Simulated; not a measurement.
# Nb5Sn2Si: results and run times by method

The system is a crystal of composition Nb5Sn2Si. A relaxation of cell and atoms at the r²SCAN level (16 atoms, 5×5×5 k mesh) took 1.7 min, on 6 threads of an Arm Neoverse V1. Every run below took under five minutes.

Starting cell: 16 atoms, space group I4/mcm, edges of 7.884 Å, angles of 96.1°, 96.1° and 142°, 17.84 Å³ per atom. Relaxation of cell and atoms, computed with an electronic-structure code. Settings: plane waves to 500 eV with PAW (an earlier set); a 5×5×5 k mesh; no spin polarisation. r²SCAN took 1.7 min on 6 threads of an Arm Neoverse V1. Result: relaxed volume 18.11 Å³/atom, no gap.

Another cell: 16 atoms, space group I4/mcm, edges of 5.138, 7.884 and 7.884 Å, angles of 96.1°, 109° and 71°, 17.84 Å³ per atom. Single point with forces, stress, DOS, Bader charges, populations and fields on a grid, computed with an electronic-structure code. Settings: plane waves to 420 eV with PAW; a 7×7×7 k mesh; no spin polarisation; started from an earlier run. PBE took 3.5 min on 1 thread of an Arm Neoverse V2. Result: no gap, pressure 4.2 GPa, largest force 0.211 eV/Å.

The r²SCAN run was launched with `dft run input.yaml --threads 6 --pin off --max-ram 14336MiB --backend cpu --events-out ev --progress --plain --runs-dir out`.

Times are wall-clock times, each measured once on a shared host, where other jobs can slow it. The program was a development build of December 2026, and later builds may differ in speed. The results hold for the settings shown, and need not be converged.
